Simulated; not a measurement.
# The cost of calculations on C2H6FO2Sc

C2H6FO2Sc has 12 atoms, and is taken here with a charge of +1 and with spin multiplicity 2. A run at the PBE0/def2-SVPD level (191 basis functions) took 47 s, on 2 threads of an Arm Neoverse V2. Every run below took under a minute.

Neighbour distances: Sc–F 1.84 Å, Sc–O 1.86 Å, C–O 1.38 Å, C–H 1.11 Å. Single point, computed with an electronic-structure code. Settings: def2-SVPD (191 functions); unrestricted. PBE0 took 47 s on 2 threads of an Arm Neoverse V2. Result: energy −1089.79979 hartree.

Another geometry was used too. Neighbour distances: Sc–F 1.86 Å, Sc–O 1.86 Å, C–O 1.39 Å, C–H 1.10 Å. Single point, computed with an electronic-structure code. Settings: 6-31G (84 functions); restricted open-shell. SVWN5 took 8.5 s on 4 threads of an Arm Neoverse V2. Result: energy −1086.18030 hartree.

The PBE0/def2-SVPD run was launched with `dft run input.yaml --threads 2 --pin off --max-ram 6090MiB --events-out events.jsonl --progress --plain --runs-dir runs`.

Each time is the wall time of a single run on a host shared with other jobs, which makes it rough. The program was a development build of December 2026, and later builds may differ in speed. Unless noted, its times include a search for a lower state from other starts. Results belong to these settings; their convergence is not shown here.
